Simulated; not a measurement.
# The cost of calculations on Lu2Y4O9

The system is a crystal of composition Lu2Y4O9. A run at the HSE06 level (15 atoms, 4×4×2 k mesh) needed 2.5 min, on one NVIDIA H100 GPU and 2 threads of an AMD EPYC 7R13 (Zen 3). Every run below took under five minutes.

Cell: 15 atoms, space group C2/m, edges of 7.148, 7.148 and 8.526 Å, angles of 99.6°, 99.6° and 28°, 13.43 Å³ per atom. Single points with forces, stress and bands on a path, computed with an electronic-structure code. Settings: no spin polarisation. Each one ran with one NVIDIA H100 GPU and 2 threads of an AMD EPYC 7R13 (Zen 3).

| Method | Basis | k mesh | Gap (eV) | Pressure (GPa) | Largest force (eV/Å) | Wall time | Notes |
| --- | --- | --- | --- | --- | --- | --- | --- |
| PBE | PAW, 420 eV | 8×8×4 | 4.02 | 3.0 | 0.095 | 85 s | also fields on a grid |
| r²SCAN | PAW, 500 eV | 8×8×4 | 4.54 | 0.0 | 0.003 | 22 s |  |
| HSE06 | PAW, 420 eV | 4×4×2 | 5.60 | −0.3 | 0.155 | 2.5 min | also fields on a grid |
| PBE0 | PAW, 420 eV | 4×4×2 | 6.35 | −0.2 | 0.152 | 2.5 min |  |

No ratio to PBE is drawn for r²SCAN, HSE06 or PBE0, since the runs differ in settings.

Starting cell: 15 atoms, space group C2/m, edges of 7.218, 7.218 and 8.578 Å, angles of 99.9°, 99.9° and 27.9°, 13.70 Å³ per atom. Relaxation of cell and atoms, computed with an electronic-structure code. Settings: plane waves to 500 eV with PAW; an 8×8×4 k mesh; no spin polarisation. r²SCAN took 3.1 min on one NVIDIA H100 GPU and 2 threads of an AMD EPYC 7R13 (Zen 3). Result: relaxed volume 13.43 Å³/atom, gap 4.54 eV.

Times are wall-clock times, each measured once on a shared host, where other jobs can slow it. Other jobs may have used the GPU too. The program was a development build of December 2026, and later builds may differ in speed. Gaps are read on the k mesh, which can miss the band edges. The results hold for the settings shown, and need not be converged.
